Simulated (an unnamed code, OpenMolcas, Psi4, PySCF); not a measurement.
# Timings for CH2ClI: PBE, CCSD(T) and more

CH2ClI has 5 atoms, and is taken here with a charge of +1 and with spin multiplicity 2. A run at the CCSD(T)/def2-SVPD level (98 basis functions) took 85 s in the unnamed code, on 1 thread of an Arm Neoverse V1.

Neighbour distances: C–I 2.14 Å, C–Cl 1.75 Å, C–H 1.08 Å. Single points, run with the unnamed code. Settings: def2-SVPD (98 functions); unrestricted; core potential. Hardware for each run: 1 thread of an Arm Neoverse V1.

| Method | Energy (hartree) | Correlation energy (hartree) | Wall time | Notes |
| --- | --- | --- | --- | --- |
| PBE | −796.42379 | – | 41 s |  |
| revPBE | −796.62617 | – | 45 s |  |
| r²SCAN | −796.73117 | – | 2.1 min |  |
| HF | −794.66688 | – | 20 s |  |
| B3LYP | −796.77736 | – | 2.2 min |  |
| HSE06 | −796.47102 | – | 3.0 min |  |
| PBE0 | −796.48225 | – | 2.6 min |  |
| B2PLYP | −796.20059 | – | 71 s | 10 frozen orbitals |
| MP2 | −795.06426 | −0.39738 | 31 s | 10 frozen orbitals |
| RPA@PBE | −795.30103 | −0.69158 | 1.8 min | 10 frozen orbitals |
| CCSD(T) | −795.11292 | −0.44605 | 85 s | 10 frozen orbitals |

No ratio to PBE is drawn for the higher levels, because of different settings or searches for a lower state. MP2 gives 89 % of the correlation energy of CCSD(T).

The geometry is the same as above. Single points, run with Psi4 1.11. Settings: def2-SVPD (98 functions); unrestricted; core potential.

| Method | Energy (hartree) | Correlation energy (hartree) | Notes |
| --- | --- | --- | --- |
| PBE | −796.42379 | – | also forces |
| TPSS | −796.59404 | – |  |
| HF | −794.66688 | – |  |
| ωB97M-V | −796.60480 | – |  |
| B2PLYP | −796.20060 | – | 10 frozen orbitals; density fitting for correlation |
| MP2 | −795.06426 | −0.39738 | 10 frozen orbitals |
| MP3 | −795.09390 | −0.42702 | 10 frozen orbitals |
| CCSD | −795.09869 | −0.43181 | 10 frozen orbitals |

MP2 gives 92 % of the correlation energy of CCSD.

The geometry is the same as above. Single points, run with PySCF 2.14.0. Settings: def2-SVPD (98 functions); unrestricted; core potential.

| Method | Energy (hartree) | Notes |
| --- | --- | --- |
| PBE | −796.42379 |  |
| M06-L | −796.84029 |  |
| B3LYP | −796.77727 |  |
| B2PLYP | −796.20059 | 10 frozen orbitals |

The geometry is the same as above. Single points, computed with OpenMolcas 26.06. Settings: def2-SVPD (98 functions); unrestricted; core potential. Hardware for each run: 1 thread of an Arm Neoverse V1.

| Method | Energy (hartree) |
| --- | --- |
| PBE | −796.42379 |
| r²SCAN | −796.73117 |
| HF | −794.66688 |
| B3LYP | −796.77727 |

The CCSD(T) run was launched with `dft run input.yaml --threads 1 --pin off --max-ram 3480MiB --events-out events.jsonl --progress --plain --runs-dir runs`.

Times are wall-clock times, each measured once on a shared host, where other jobs can slow it. The unnamed code was a development build of December 2026, and later builds may differ in speed. Unless noted, its times include a search for a lower state from other starts. Results belong to these settings; their convergence is not shown here.
